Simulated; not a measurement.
How long does r²SCAN take for GaAl2N3?

The system is a crystal of composition GaAl2N3. A run at the r²SCAN level (12 atoms, 6×6×6 k mesh) took 28 s, on 4 threads of an Intel Xeon 6975P-C (Granite Rapids). Every run below took under a minute.

Cell: 12 atoms, space group P31m, edges of 5.469, 5.469 and 5.103 Å, angles of 90°, 90° and 120°, 11.01 Å³ per atom. Single points with forces and stress, run with an electronic-structure code. Settings: no spin polarisation. Each run used 4 threads of an Intel Xeon 6975P-C (Granite Rapids).

Method  Basis        k mesh  Gap (eV)  Pressure (GPa)  Largest force (eV/Å)  Wall time  Notes
PBE     PAW, 420 eV  6×6×4   3.20      0.0             0.004                 2.8 s
r²SCAN  PAW, 500 eV  6×6×6   3.74      −5.1            0.084                 28 s       also bands on a path, DOS and populations

No cost ratio is given, since the runs differ in settings.

The r²SCAN run was launched with:
    dft run input.yaml --threads 4 --pin off --max-ram 8192MiB --backend cpu --events-out ev --progress --plain --runs-dir out

Times are wall-clock times, each measured once on a shared host, where other jobs can slow it. The program was a development build of December 2026, and later builds may differ in speed. Gaps are read on the k mesh, which can miss the band edges. The results hold for the settings shown, and need not be converged.
